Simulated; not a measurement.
CsCd3Br4 at 2 levels of theory: results, times and hardware

The system is a crystal of composition CsCd3Br4. A run at the r²SCAN level (8 atoms, 8×4×4 k mesh) needed 60 s, on 1 thread of an Intel Xeon 6975P-C (Granite Rapids). Every run below took under five minutes.

Cell: 8 atoms, space group Pmm2, edges of 4.090, 7.588 and 9.438 Å, angles of 90°, 36.61 Å³ per atom. Single points with forces and stress, computed with an electronic-structure code. Settings: no spin polarisation. Hardware for each run: 1 thread of an Intel Xeon 6975P-C (Granite Rapids).

Method  Basis        k mesh  Gap (eV)  Pressure (GPa)  Largest force (eV/Å)  Wall time
PBE     PAW, 420 eV  6×4×4   none      0.1             0.099                 25 s
r²SCAN  PAW, 500 eV  8×4×4   none      −1.0            0.102                 60 s

No ratio is drawn from the two times, since the runs differ in settings.

The r²SCAN run was launched with:
    dft run input.yaml --threads 1 --pin off --max-ram 2560MiB --backend cpu --events-out ev --progress --plain --runs-dir out

Times are wall-clock times, each measured once on a host shared with other jobs, which makes it rough. The times of the program are those of a development build of December 2026. The results hold for the settings shown, and need not be converged.
